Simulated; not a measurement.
# How long does CCSD(T) take for C4H9B?

C4H9B (SMILES BC1(C)CC1) has 14 atoms, and is taken here as neutral and with spin multiplicity 1. A run at the CCSD(T)/def2-TZVPP level (281 basis functions) needed 3.4 min, on 4 threads of an Arm Neoverse V1.

Neighbour distances: C–C 1.47 to 1.54 Å, B–C 1.52 Å, C–H 1.08 to 1.09 Å, B–H 1.20 Å. Single points, computed with an electronic-structure code. Each one ran with 4 threads of an Arm Neoverse V1.

| Method | Basis | Energy (hartree) | Correlation energy (hartree) | HOMO–LUMO gap (eV) | Dipole (D) | Wall time | Notes |
| --- | --- | --- | --- | --- | --- | --- | --- |
| PBE-D4 | def2-TZVPP (281 functions) | −182.44646 | – | 4.85 | 1.24 | 3.1 s | also forces |
| r²SCAN-D4 | def2-TZVPP (281 functions) | −182.59164 | – | 5.43 | 1.18 | 6.0 s | also forces |
| B3LYP-D4 | def2-TZVPP (281 functions) | −182.73788 | – | 6.58 | 1.11 | 5.5 s | also forces |
| PBE0-D4 | def2-TZVPP (281 functions) | −182.48356 | – | 7.03 | – | 3.3 s |  |
| ωB97X-V | def2-TZVPP (281 functions) | −182.66252 | – | 11.48 | – | 8.5 s |  |
| B2PLYP | def2-TZVPP (281 functions) | −182.52710 | – | – | – | 6.5 s | 5 frozen orbitals |
| MP2 | def2-QZVPP (555 functions) | −182.25837 | −0.83602 | – | – | 31 s | 5 frozen orbitals |
| CCSD(T) | def2-TZVPP (281 functions) | −182.28526 | −0.87143 | – | – | 3.4 min | 5 frozen orbitals |

With matching settings and hardware, r²SCAN-D4/def2-TZVPP took about 2.0 times as long as PBE-D4/def2-TZVPP, and B3LYP-D4/def2-TZVPP about 1.8 times. No ratio to PBE-D4/def2-TZVPP is drawn for the other higher levels, since the runs differ in settings.

The CCSD(T)/def2-TZVPP run was launched with `dft run in.yaml --threads 4 --pin off --events-out ev --progress --plain --max-ram 10444MiB`.

Each time is the wall time of a single run on a host shared with other jobs, which makes it rough. The program was a development build of December 2026, and later builds may differ in speed. Unless noted, its times include a search for a lower state from other starts. Results belong to these settings; their convergence is not shown here.
